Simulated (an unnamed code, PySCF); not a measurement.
# Timings for C2H6Cu: PBE, CCSD(T) and more

C2H6Cu has 9 atoms, and is taken here with a charge of −1 and with spin multiplicity 1. A run at the CCSD(T)/def2-TZVPPD level (243 basis functions) took 8.3 min in the unnamed code, on 4 threads of an Arm Neoverse V2, building on an earlier run.

Neighbour distances: Cu–C 1.96 Å, C–H 1.10 Å. Single points, run with the unnamed code. Settings: no search from other starts; started from an earlier run. Each run used 4 threads of an Arm Neoverse V2.

| Method | Basis | Energy (hartree) | Correlation energy (hartree) | HOMO–LUMO gap (eV) | Wall time | Notes |
| --- | --- | --- | --- | --- | --- | --- |
| BLYP-D4 | def2-TZVPD (176 functions) | −1720.46573 | – | 3.04 | 1.8 s |  |
| PBE-D4 | def2-TZVPD (176 functions) | −1720.05129 | – | 3.07 | 1.5 s |  |
| r²SCAN-D4 | def2-TZVPD (176 functions) | −1720.33838 | – | 3.55 | 2.9 s |  |
| HF | def2-TZVPD (176 functions) | −1718.14820 | – | 9.10 | 0.95 s |  |
| HSE06-D4 | def2-TZVPD (176 functions) | −1720.04294 | – | 3.99 | 2.0 s |  |
| PBE0-D4 | def2-TZVPD (176 functions) | −1720.05208 | – | 4.73 | 1.9 s |  |
| ωB97M-V | def2-TZVPD (176 functions) | −1720.24715 | – | 7.97 | 7.0 s |  |
| MP2 | def2-TZVPD (176 functions) | −1719.01171 | −0.86350 | – | 1.9 s | 11 frozen orbitals |
| RPA@PBE | def2-TZVPD (176 functions) | −1719.31015 | −1.22497 | – | 3.5 s | 11 frozen orbitals |
| CCSD(T) | def2-TZVPPD (243 functions) | −1719.09630 | −0.94523 | – | 8.3 min | 11 frozen orbitals |

No ratio to PBE-D4/def2-TZVPD is drawn for the higher levels, because of different settings or a start from an earlier run. The highest filled level lies above zero in at least one run, where the extra charge is then held only by the finite basis.

Another geometry was used too. Neighbour distances: Cu–C 2.01 Å, C–H 1.10 Å. Single points, computed with PySCF 2.14.0. Hardware for each run: 1 thread of an Intel Xeon at 2.5 GHz (Skylake/Cascade Lake).

| Method | Basis | Energy (hartree) | Correlation energy (hartree) | HOMO–LUMO gap (eV) | Notes |
| --- | --- | --- | --- | --- | --- |
| PBE | aug-cc-pVDZ (159 functions) | −1720.05824 | – | 2.06 | also forces |
| HF | cc-pVDZ (101 functions) | −1718.16030 | – | 10.37 | also forces |
| M06-2X | cc-pVDZ (101 functions) | −1720.28902 | – | 7.26 | also forces |
| CCSD(T) | 6-31G** (92 functions) | −1718.53693 | −0.71762 | – | 7 frozen orbitals |

The highest filled level lies above zero in at least one run, where the extra charge is then held only by the finite basis.

The CCSD(T)/def2-TZVPPD run was launched with `dft run in.yaml --threads 4 --pin off --events-out ev --progress --plain --max-ram 3916MiB`.

Times are wall-clock times, each measured once on a host shared with other jobs, which makes it rough. The times of the unnamed code are those of a development build of December 2026. Results belong to these settings; their convergence is not shown here.
